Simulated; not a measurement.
# The cost of calculations on CrH8O4F2

CrH8O4F2 has 15 atoms, and is taken here with a charge of +1 and with spin multiplicity 2. A run at the PBE0-D4/def2-TZVP level (279 basis functions) took 25 s, on 4 threads of an Intel Xeon 6975P-C (Granite Rapids).

Neighbour distances: Cr–F 1.94 Å, Cr–O 2.16 to 2.28 Å, O–H 0.97 to 0.99 Å. Single points, run with an electronic-structure code. Settings: def2-TZVP (279 functions); unrestricted; no search from other starts. Hardware for each run: 4 threads of an Intel Xeon 6975P-C (Granite Rapids).

| Method | Energy (hartree) | Wall time | Notes |
| --- | --- | --- | --- |
| PBE-D4 | −1549.25448 | 8.5 s | started from an earlier run |
| r²SCAN-D4 | −1549.73406 | 18 s | started from an earlier run |
| PBE0-D4 | −1549.24319 | 25 s |  |

No ratio to PBE-D4 is drawn for r²SCAN-D4 or PBE0-D4, because of different settings or a start from an earlier run. ⟨S²⟩ of the unrestricted determinant reaches 1.72, against 0.75 for a pure spin state.

The PBE0-D4 run was launched with `dft run in.yaml --threads 4 --pin off --events-out ev --progress --plain --max-ram 8704MiB`.

Each time is the wall time of a single run on a host shared with other jobs, which makes it rough. The program was a development build of December 2026, and later builds may differ in speed. Results belong to these settings; their convergence is not shown here.
